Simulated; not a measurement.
The cost of calculations on C2H2LiSi

C2H2LiSi has 6 atoms, and is taken here with a charge of −1 and with spin multiplicity 1. A run at the r²SCAN-D4/def2-SVPD level (92 basis functions) took 8.4 s, on 1 thread of an AMD EPYC (Zen 3). Every run below took under ten seconds.

Neighbour distances include: Si–C 1.81 Å, Li–Si 2.65 Å, C–C 1.25 Å, Li–C 2.17 to 2.23 Å. Single points, computed with an electronic-structure code. Hardware for each run: 1 thread of an AMD EPYC (Zen 3).

Method     Basis                     Energy (hartree)  Wall time  Notes
r²SCAN-D4  def2-SVPD (92 functions)  −374.08014        8.4 s      no search from other starts
HF         STO-3G (26 functions)     −368.66857        0.78 s

No cost ratio is given, since the runs differ in settings. A busy host probably lengthened the run of r²SCAN-D4/def2-SVPD.

The r²SCAN-D4/def2-SVPD run was launched with:
    dft run input.yaml --threads 1 --pin off --max-ram 2610MiB --events-out events.jsonl --progress --plain --runs-dir runs

Each time is the wall time of a single run on a shared host, where other jobs can slow it. The times of the program are those of a development build of December 2026. Unless noted, its times include a search for a lower state from other starts. Results belong to these settings; their convergence is not shown here.
